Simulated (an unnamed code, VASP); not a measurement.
# The cost of calculations on MgSi16C16

The system is a supercell of composition MgSi16C16 with a charge of +2 per cell. A run at the r²SCANh level (33 atoms, 1×1×1 shifted k mesh) needed 6.1 min in VASP, with 1 MPI rank on an AMD EPYC (Zen 5).

Cell: 33 atoms, edges of 6.188, 6.188 and 10.129 Å, angles of 90°, 90° and 120°, 10.18 Å³ per atom. Single points with forces, run with the unnamed code. Settings: a 1×1×1 shifted k mesh; no spin polarisation. Hardware for each run: 8 threads of an Intel Xeon Platinum 8488C (Sapphire Rapids).

| Method | Basis | Gap (eV) | Largest force (eV/Å) |
| --- | --- | --- | --- |
| LDA | PAW (an earlier set), 420 eV | 3.90 | 0.106 |
| PBE | PAW (an earlier set), 550 eV | 3.98 | 0.017 |
| r²SCAN | PAW (an earlier set), 500 eV | 4.45 | 0.142 |

No ratio to PBE is drawn for r²SCAN, since the runs differ in settings.

Cell: 33 atoms, edges of 6.188, 6.188 and 10.129 Å, angles of 90°, 90° and 120°, 10.18 Å³ per atom. Its atoms' positions may differ from those above. Single points with forces and stress, computed with VASP 6.6.1. Settings: a 1×1×1 shifted k mesh; no spin polarisation; symmetry off. Each one ran with 1 MPI rank on an AMD EPYC (Zen 5).

| Method | Basis | Largest force (eV/Å) | Wall time | Notes |
| --- | --- | --- | --- | --- |
| PBE | PAW (C, Mg, Si), 520 eV | 8.612 | 58 s |  |
| r²SCANh | PAW (C, Mg, Si), 580 eV | 8.848 | 6.1 min | PRECFOCK = Fast |

The forces show that the atoms are well away from equilibrium. The time of r²SCANh includes a first step with PBE, which took 60 s.

Each step of the r²SCANh run was launched with `mpirun -np 1 vasp_std > vasp.out`.

Each time is the wall time of a single run on a shared host, where other jobs can slow it. The unnamed code was a development build of December 2026. Gaps lie between the cell's highest filled and lowest empty level on the k mesh. The 1×1×1 mesh is coarse, and a denser one would cost more. The results hold for the settings shown, and need not be converged.
